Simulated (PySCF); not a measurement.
# C5H12OSi2: results and run times by method

C5H12OSi2 (SMILES C1C[SiH](C2CC2)O[SiH2]1) has 20 atoms, and is taken here as neutral and with spin multiplicity 1. An NMR calculation at the PBE0/pcSseg-1 level (210 basis functions) needed 68 s in PySCF, on 1 thread of an Arm Neoverse N1. Every run below took under five minutes.

Neighbour distances include: Si–O 1.68 to 1.69 Å, Si–C 1.85 to 1.90 Å, C–C 1.49 to 1.54 Å, Si–H 1.49 to 1.50 Å. NMR calculations, run with PySCF 2.14.0 (with in-house routines). Settings: pcSseg-1 (210 functions); density fitting. Hardware for each run: 1 thread of an Arm Neoverse N1.
- PBE0 (continuum solvent, methanol): 68 s; mean C shielding 181.5 ppm, mean H shielding 29.55 ppm, HOMO–LUMO gap 8.47 eV
- WP04: 72 s; mean C shielding 166.9 ppm, mean H shielding 30.15 ppm, HOMO–LUMO gap 8.15 eV

No ratio is drawn from the two times, since the runs differ in settings.

Each time is the wall time of a single run on a host shared with other jobs, which makes it rough. The results hold for the settings shown, and need not be converged.
